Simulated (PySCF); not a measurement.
# How long does PBE0 take for C4H5BF2NS?

C4H5BF2NS (SMILES C[n+]1csc(B(F)F)c1) has 14 atoms, and is taken here with a charge of +1 and with spin multiplicity 1. An NMR calculation at the PBE0/pcSseg-1 level (185 basis functions) took 28 s in PySCF, on 1 thread of an Intel Xeon Platinum 8488C (Sapphire Rapids). Every run below took under a minute.

Neighbour distances include: C–S 1.68 to 1.73 Å, B–F 1.30 Å, C–N 1.32 to 1.44 Å, C–C 1.37 Å. NMR calculations, computed with PySCF 2.14.0 (with in-house routines). Settings: density fitting. Each one ran with 1 thread of an Intel Xeon Platinum 8488C (Sapphire Rapids).

| Method | Basis | Mean C shielding (ppm) | Mean H shielding (ppm) | HOMO–LUMO gap (eV) | Wall time | Notes |
| --- | --- | --- | --- | --- | --- | --- |
| PBE0 | pcSseg-1 (185 functions) | 59.2 | 25.40 | 6.24 | 28 s | also field gradients |
| ωB97X-D | def2-SVP (155 functions) | 73.3 | 25.68 | 9.81 | 23 s | continuum solvent, dimethylsulfoxide |

No ratio is drawn from the two times, since the runs differ in settings.

Each time is the wall time of a single run on a host shared with other jobs, which makes it rough. Results belong to these settings; their convergence is not shown here.
